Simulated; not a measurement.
# How long does HSE06 take for LiSi48C48?

The system is a supercell of composition LiSi48C48 with a charge of +1 per cell. A run at the HSE06 level (97 atoms, 1×1×1 shifted k mesh) needed 2.1 min, on 8 threads of an Intel Xeon Platinum 8375C (Ice Lake), building on an earlier run. Every run below took under five minutes.

Cell: 97 atoms, edges of 10.718, 10.718 and 10.129 Å, angles of 90°, 90° and 120°, 10.39 Å³ per atom. Single points with forces, computed with an electronic-structure code. Settings: no spin polarisation. Each one ran with 8 threads of an Intel Xeon Platinum 8375C (Ice Lake).

| Method | Basis | k mesh | Gap (eV) | Largest force (eV/Å) | Wall time | Notes |
| --- | --- | --- | --- | --- | --- | --- |
| PBE | PAW (an earlier set), 420 eV | 2×2×2 shifted | 2.72 | 0.032 | 31 s | started from an earlier run; also populations and analysis of states |
| r²SCAN | PAW (an earlier set), 500 eV | 1×1×1 shifted | 3.37 | 0.056 | 16 s |  |
| HSE06 | PAW (an earlier set), 420 eV | 1×1×1 shifted | 3.94 | 0.047 | 2.1 min | started from an earlier run; also populations and analysis of states |

No ratio to PBE is drawn for r²SCAN or HSE06, since the runs differ in settings.

The HSE06 run was launched with `dft run input.yaml --threads 8 --pin off --max-ram 19783MiB --backend cpu --events-out ev --progress --plain --runs-dir out`.

Each time is the wall time of a single run on a host shared with other jobs, which makes it rough. The program was a development build of December 2026, and later builds may differ in speed. Gaps lie between the cell's highest filled and lowest empty level on the k mesh. Results belong to these settings; their convergence is not shown here.
